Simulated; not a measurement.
# The cost of calculations on C6H7ClN2

C6H7ClN2 (SMILES Clc1cncn1C1CC1) has 16 atoms, and is taken here as neutral and with spin multiplicity 1. A run at the r²SCAN-D4/def2-SVP level (165 basis functions) needed 3.3 s, on 4 threads of an Arm Neoverse V1.

Neighbour distances: C–Cl 1.71 Å, C–N 1.30 to 1.42 Å, C–C 1.37 to 1.50 Å, C–H 1.07 to 1.09 Å. Single points, run with an electronic-structure code. Hardware for each run: 4 threads of an Arm Neoverse V1.
- r²SCAN-D4 (def2-SVP, 165 functions; no search from other starts): 3.3 s; energy −801.89594 hartree
- HF (STO-3G, 56 functions): 0.30 s; energy −790.50638 hartree

No ratio is drawn from the two times, since the runs differ in settings.

The r²SCAN-D4/def2-SVP run was launched with `dft run input.yaml --threads 4 --pin off --max-ram 7830MiB --events-out events.jsonl --progress --plain --runs-dir runs`.

Times are wall-clock times, each measured once on a host shared with other jobs, which makes it rough. The times of the program are those of a development build of December 2026. Unless noted, its times include a search for a lower state from other starts. Results belong to these settings; their convergence is not shown here.
